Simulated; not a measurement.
# AlH2S2Br: results and run times by method

AlH2S2Br (SMILES [SH][Al]([SH])[Br]) has 6 atoms, and is taken here as neutral and with spin multiplicity 3, which need not be its ground state. A run at the CCSD(T)/cc-pVDZ level (91 basis functions) took 3.8 min, on 1 thread of an Arm Neoverse V1.

Neighbour distances: Al–Br 2.24 Å, Al–S 2.17 Å, S–H 1.34 Å. Single points, run with an electronic-structure code. Settings: unrestricted. Each run used 1 thread of an Arm Neoverse V1.
- SVWN5 (cc-pVDZ, 91 functions): 59 s; energy −3606.77511 hartree
- revPBE (cc-pVDZ, 91 functions): 88 s; energy −3613.69695 hartree
- HF (cc-pVDZ, 91 functions): 82 s; energy −3610.50261 hartree
- B3LYP (6-31G*, 96 functions): 2.2 min; energy −3613.86308 hartree
- MP2 (cc-pVDZ, 91 functions; 24 frozen orbitals): 74 s; energy −3610.92899 hartree, correlation energy −0.42639 hartree
- CCSD(T) (cc-pVDZ, 91 functions; 24 frozen orbitals): 3.8 min; energy −3610.99352 hartree, correlation energy −0.49092 hartree

No ratio to SVWN5/cc-pVDZ is drawn for B3LYP/6-31G*, MP2/cc-pVDZ or CCSD(T)/cc-pVDZ, because of different settings or searches for a lower state. MP2/cc-pVDZ gives 87 % of the correlation energy of CCSD(T)/cc-pVDZ. The T1 diagnostic reaches 0.046, so coupled cluster is less dependable here than usual.

The CCSD(T)/cc-pVDZ run was launched with `dft run molecule.yaml --threads 1 --pin off --max-ram 2610MiB --events-out events.jsonl --progress --plain --runs-dir runs`.

Times are wall-clock times, each measured once on a host shared with other jobs, which makes it rough. The times of the program are those of a development build of December 2026. Unless noted, its times include a search for a lower state from other starts. The results hold for the settings shown, and need not be converged.
